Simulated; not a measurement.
# What r²SCAN and PBE0 cost for AlGeHTeO

AlGeHTeO (SMILES [O]1[AlH-]2[Te+]=[Ge]12) has 5 atoms, and is taken here as neutral and with spin multiplicity 3, which need not be its ground state. A run at the PBE0/def2-TZVPD level (205 basis functions) finished in 82 s, on 1 thread of an AMD EPYC (Zen 3).

Neighbour distances include: Ge–Te 2.97 Å, Al–Te 2.60 Å, Al–Ge 2.58 Å, Ge–O 1.88 Å. Single points, run with an electronic-structure code. Settings: unrestricted. Each run used 1 thread of an AMD EPYC (Zen 3).
- r²SCAN-D4 (def2-SVP, 95 functions; no search from other starts; core potential): 18 s; energy −2662.96430 hartree
- HF (STO-3G, 60 functions): 32 s; energy −8912.34523 hartree

No cost ratio is given, since the runs differ in settings.

Another geometry was used too. Neighbour distances include: Ge–Te 2.69 Å, Al–Te 2.52 Å, Al–Ge 2.80 Å, Ge–O 1.80 Å. Single point, computed with an electronic-structure code. Settings: def2-TZVPD (205 functions); unrestricted; core potential. PBE0 took 82 s on 1 thread of an AMD EPYC (Zen 3). Result: energy −2662.93174 hartree.

The PBE0/def2-TZVPD run was launched with `dft run input.yaml --threads 1 --pin off --max-ram 2610MiB --events-out events.jsonl --progress --plain --runs-dir runs`.

Each time is the wall time of a single run on a host shared with other jobs, which makes it rough. The times of the program are those of a development build of December 2026. Unless noted, its times include a search for a lower state from other starts. Results belong to these settings; their convergence is not shown here.
